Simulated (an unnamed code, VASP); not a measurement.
What r²SCAN cost for RbZr2P3

The system is a crystal of composition RbZr2P3. A relaxation of cell and atoms at the r²SCAN+rVV10 level (6 atoms, 4×4×6 k mesh) finished in 60 min in VASP, with 1 MPI rank on an Intel Xeon.

Starting cell: 6 atoms, space group Cmmm, edges of 6.854, 6.854 and 3.478 Å, angles of 90°, 90° and 126.3°, 21.95 Å³ per atom. Relaxation of cell and atoms, computed with VASP 6.6.1. Settings: plane waves to 550 eV with PAW (P, Rb_sv, Zr_sv); a 4×4×6 k mesh; no spin polarisation. r²SCAN+rVV10 took 60 min with 1 MPI rank on an Intel Xeon. Result: relaxed volume 22.61 Å³/atom, no gap.

The time of r²SCAN+rVV10 includes a first relaxation with PBE, which took 12 min.

Starting cell: 6 atoms, space group Cmmm, edges of 6.343, 6.343 and 5.036 Å, angles of 90°, 90° and 118.5°, 29.69 Å³ per atom. Relaxation of cell and atoms, run with the unnamed code. Settings: plane waves to 420 eV with PAW; a 4×4×4 k mesh; no spin polarisation; PBEsol. Result: relaxed volume 21.95 Å³/atom, no gap.

Each step of the r²SCAN+rVV10 run was launched with:
    mpirun -np 1 vasp_std > vasp.out

Times are wall-clock times, each measured once on a host shared with other jobs, which makes it rough. The results hold for the settings shown, and need not be converged.
